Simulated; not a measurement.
# What PBE and r²SCAN cost for HgTlF3

The system is a periodic cell of composition HgTlF3. A relaxation of cell and atoms at the r²SCAN level (5 atoms, 6×6×6 k mesh) finished in 3.0 min, on 1 thread of an AMD EPYC 9R45 (Zen 5).

Starting cell: 5 atoms, space group P1, edges of 4.519, 4.527 and 4.540 Å, angles of 88.1°, 89.7° and 89.6°, 18.56 Å³ per atom. Relaxations of cell and atoms, run with an electronic-structure code. Settings: a 6×6×6 k mesh; no spin polarisation.
- PBE (plane waves to 420 eV with PAW): 6.3 min on 1 thread of an Arm Neoverse V2; relaxed volume 19.85 Å³/atom, gap 1.78 eV
- r²SCAN (plane waves to 500 eV with PAW): 3.0 min on 1 thread of an AMD EPYC 9R45 (Zen 5); relaxed volume 18.46 Å³/atom, gap 2.65 eV

No cost ratio is given, since the runs differ in hardware and settings.

The r²SCAN run was launched with `dft run input.yaml --threads 1 --pin off --max-ram 2560MiB --backend cpu --events-out ev --progress --plain --runs-dir out`.

Each time is the wall time of a single run on a host shared with other jobs, which makes it rough. The times of the program are those of a development build of December 2026. Gaps are read on the k mesh, which can miss the band edges. Results belong to these settings; their convergence is not shown here.
